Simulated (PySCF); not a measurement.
# What HCTH407 and PBE0 cost for C4H4FNSe

C4H4FNSe (SMILES Cc1cc(F)n[se]1) has 11 atoms, and is taken here as neutral and with spin multiplicity 1. An NMR calculation at the PBE0/pcSseg-1 level (163 basis functions) took 18 s in PySCF, on 1 thread of an Arm Neoverse V1.

Neighbour distances include: N–Se 1.77 Å, C–Se 1.87 Å, C–F 1.33 Å, C–N 1.30 Å. NMR calculations with field gradients, run with PySCF 2.14.0 (with in-house routines). Settings: density fitting. Each one ran with 1 thread of an Arm Neoverse V1.
- HCTH407 (STO-3G, 52 functions; also a triplet excitation): 8.5 s; mean C shielding 138.5 ppm, mean H shielding 29.87 ppm, HOMO–LUMO gap 4.49 eV
- PBE0 (pcSseg-1, 163 functions): 18 s; mean C shielding 62.4 ppm, mean H shielding 27.91 ppm, HOMO–LUMO gap 6.05 eV

No ratio is drawn from the two times, since the runs differ in settings.

Each time is the wall time of a single run on a shared host, where other jobs can slow it. Results belong to these settings; their convergence is not shown here.
